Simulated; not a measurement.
# How long does CCSD(T) take for SiN2H6O2?

SiN2H6O2 has 11 atoms, and is taken here as neutral and with spin multiplicity 1. A run at the CCSD(T)/def2-TZVPP level (250 basis functions) took 53 s, on 8 threads of a virtual AMD Turin. Every run below took under a minute.

Neighbour distances: Si–O 1.64 to 1.65 Å, Si–N 1.70 to 1.71 Å, O–H 0.96 Å, N–H 1.00 to 1.01 Å. The geometry need not be a minimum. Single points, run with an electronic-structure code. Each one ran with 8 threads of a virtual AMD Turin.

| Method | Basis | Energy (hartree) | Correlation energy (hartree) | HOMO–LUMO gap (eV) | Wall time | Notes |
| --- | --- | --- | --- | --- | --- | --- |
| LDA | def2-TZVPP (250 functions) | −550.22862 | – | – | 1.4 s |  |
| PBE-D4 | def2-TZVPP (250 functions) | −552.93367 | – | – | 1.6 s |  |
| B97M-V | def2-TZVPP (250 functions) | −553.23561 | – | – | 3.5 s |  |
| r²SCAN-D4 | def2-TZVPP (250 functions) | −553.21922 | – | – | 2.1 s |  |
| HF | STO-3G (35 functions) | −544.33022 | – | – | 0.30 s |  |
| B3LYP-D4 | def2-TZVPP (250 functions) | −553.41162 | – | – | 2.0 s |  |
| PBE0-D4 | def2-TZVPP (250 functions) | −552.97064 | – | 8.04 | 2.0 s |  |
| ωB97M-V | def2-TZVPP (250 functions) | −553.27241 | – | – | 4.0 s |  |
| B2PLYP | def2-TZVPP (250 functions) | −553.07716 | – | – | 3.1 s | 9 frozen orbitals |
| MP2 | def2-QZVPP (478 functions) | −552.51271 | −1.10949 | – | 10 s | 9 frozen orbitals |
| RPA@PBE | def2-TZVPP (250 functions) | −552.92394 | −1.59987 | – | 3.6 s | 9 frozen orbitals |
| CCSD(T) | def2-TZVPP (250 functions) | −552.46942 | −1.08921 | – | 53 s | 9 frozen orbitals |

On like hardware and at like settings, B2PLYP/def2-TZVPP took about 1.9 times as long as PBE-D4/def2-TZVPP, RPA@PBE/def2-TZVPP about 2.2 times and CCSD(T)/def2-TZVPP about 33 times. No ratio to PBE-D4/def2-TZVPP is drawn for MP2/def2-QZVPP, since the runs differ in settings.

The CCSD(T)/def2-TZVPP run was launched with `dft run in.yaml --threads 8 --pin off --events-out ev --progress --plain --max-ram 19148MiB`.

Times are wall-clock times, each measured once on a host shared with other jobs, which makes it rough. The times of the program are those of a development build of December 2026. Unless noted, its times include a search for a lower state from other starts. Results belong to these settings; their convergence is not shown here.
